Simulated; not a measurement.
# What PBE and CCSDT(Q) cost for TaCl

TaCl has 2 atoms, and is taken here as neutral and with spin multiplicity 3, which need not be its ground state. A run at the CCSDT(Q)/def2-TZVPP level (98 basis functions) took 78 s, on one NVIDIA H100 GPU and 2 threads of an AMD EPYC 7R13 (Zen 3). Every run below took under five minutes.

Neighbour distances: Ta–Cl 2.29 Å. Single points, computed with an electronic-structure code. Settings: unrestricted; core potential.

| Method | Basis | Energy (hartree) | Correlation energy (hartree) | Dipole (D) | Wall time | Hardware | Notes |
| --- | --- | --- | --- | --- | --- | --- | --- |
| PBE | def2-TZVPP (98 functions) | −516.98355 | – | – | 14 s | 1 × NVIDIA H100 + 2 threads, AMD EPYC 7R13 (Zen 3) |  |
| r²SCAN | def2-TZVPP (98 functions) | −517.14638 | – | 2.31 | 17 s | 1 × NVIDIA H100 + 2 threads, AMD EPYC 7R13 (Zen 3) | also forces |
| HF | def2-TZVPP (98 functions) | −515.88566 | – | – | 16 s | 1 thread, AMD EPYC 7R13 (Zen 3) |  |
| B3LYP | def2-TZVPP (98 functions) | −517.18204 | – | – | 2.7 s | 1 × NVIDIA H100 + 2 threads, AMD EPYC 7R13 (Zen 3) |  |
| HSE06 | def2-TZVPP (98 functions) | −516.97188 | – | – | 11 s | 1 × NVIDIA H100 + 2 threads, AMD EPYC 7R13 (Zen 3) |  |
| ωB97M-V | def2-TZVPP (98 functions) | −517.03865 | – | 1.87 | 22 s | 1 × NVIDIA H100 + 2 threads, AMD EPYC 7R13 (Zen 3) | also forces |
| B2PLYP | def2-TZVPP (98 functions) | −516.83221 | – | – | 14 s | 1 × NVIDIA H100 + 2 threads, AMD EPYC 7R13 (Zen 3) | 9 frozen orbitals |
| RPA@PBE | def2-TZVPP (98 functions) | −516.34119 | −0.49814 | – | 11 s | 1 × NVIDIA H100 + 2 threads, AMD EPYC 7R13 (Zen 3) | 9 frozen orbitals |
| CCSD(T) | def2-TZVPP (98 functions) | −516.19563 | −0.30996 | – | 11 s | 1 × NVIDIA H100 + 2 threads, AMD EPYC 7R13 (Zen 3) | 9 frozen orbitals |
| CCSD(T) | def2-QZVPP (151 functions) | −516.23470 | −0.33463 | – | 29 s | 1 × NVIDIA H100 + 2 threads, AMD EPYC 7R13 (Zen 3) | 9 frozen orbitals |
| CCSDT(Q) | def2-TZVPP (98 functions) | −516.19965 | −0.31399 | – | 78 s | 1 × NVIDIA H100 + 2 threads, AMD EPYC 7R13 (Zen 3) | 9 frozen orbitals |

No ratio to PBE/def2-TZVPP is drawn for the higher levels, because of different settings or searches for a lower state. ⟨S²⟩ of the unrestricted determinant reaches 2.78, against 2.00 for a pure spin state. CCSDT(Q)/def2-TZVPP lies 4.02 millihartree below CCSD(T)/def2-TZVPP. The T1 diagnostic reaches 0.081, so coupled cluster is less dependable here than usual.

The CCSDT(Q)/def2-TZVPP run was launched with `dft run in.yaml --threads 2 --pin off --events-out ev --progress --plain --max-ram 23808MiB --backend cuda --devices 0, --max-vram 18GiB`.

Times are wall-clock times, each measured once on a host shared with other jobs, which makes it rough. Other jobs may have used the GPU too. The program was a development build of December 2026, and later builds may differ in speed. Unless noted, its times include a search for a lower state from other starts. Results belong to these settings; their convergence is not shown here.
